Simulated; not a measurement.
# C2H2FK at 2 levels of theory: results, times and hardware

C2H2FK has 6 atoms, and is taken here as neutral and with spin multiplicity 1. A run at the r²SCAN-D4/def2-SVP level (76 basis functions) needed 6.3 s, on 1 thread of an AMD EPYC (Zen 3).

Neighbour distances include: K–F 2.18 Å, K–C 2.45 to 2.91 Å, C–F 1.46 Å, C–C 1.32 Å. Single points, computed with an electronic-structure code. Each run used 1 thread of an AMD EPYC (Zen 3).

| Method | Basis | Energy (hartree) | Wall time | Notes |
| --- | --- | --- | --- | --- |
| r²SCAN-D4 | def2-SVP (76 functions) | −776.76986 | 6.3 s | no search from other starts |
| HF | STO-3G (30 functions) | −766.97937 | 1.4 s |  |

No cost ratio is given, since the runs differ in settings.

The r²SCAN-D4/def2-SVP run was launched with `dft run input.yaml --threads 1 --pin off --max-ram 2610MiB --events-out events.jsonl --progress --plain --runs-dir runs`.

Times are wall-clock times, each measured once on a host shared with other jobs, which makes it rough. The program was a development build of December 2026, and later builds may differ in speed. Unless noted, its times include a search for a lower state from other starts. The results hold for the settings shown, and need not be converged.
